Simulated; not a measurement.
# How long does PBE0 take for C10H10Ru?

C10H10Ru has 21 atoms, and is taken here with a charge of +2 and with spin multiplicity 3, which need not be its ground state. A run at the PBE0-D4/def2-TZVP level (410 basis functions) needed 2.9 min, on 4 threads of an Intel Xeon at 2.6 GHz. Every run below took under five minutes.

Neighbour distances: Ru–C 2.19 to 2.27 Å, C–C 1.43 to 1.44 Å, C–H 1.09 Å. Single points, run with an electronic-structure code. Settings: def2-TZVP (410 functions); unrestricted; no search from other starts; core potential. Hardware for each run: 4 threads of an Intel Xeon at 2.6 GHz.

| Method | Energy (hartree) | Wall time | Notes |
| --- | --- | --- | --- |
| PBE-D4 | −481.00919 | 20 s | started from an earlier run |
| r²SCAN-D4 | −481.29632 | 58 s | started from an earlier run |
| PBE0-D4 | −481.00906 | 2.9 min |  |

No ratio to PBE-D4 is drawn for r²SCAN-D4 or PBE0-D4, because of different settings or a start from an earlier run.

The PBE0-D4 run was launched with `dft run in.yaml --threads 4 --pin off --events-out ev --progress --plain --max-ram 6963MiB`.

Each time is the wall time of a single run on a host shared with other jobs, which makes it rough. The program was a development build of December 2026, and later builds may differ in speed. The results hold for the settings shown, and need not be converged.
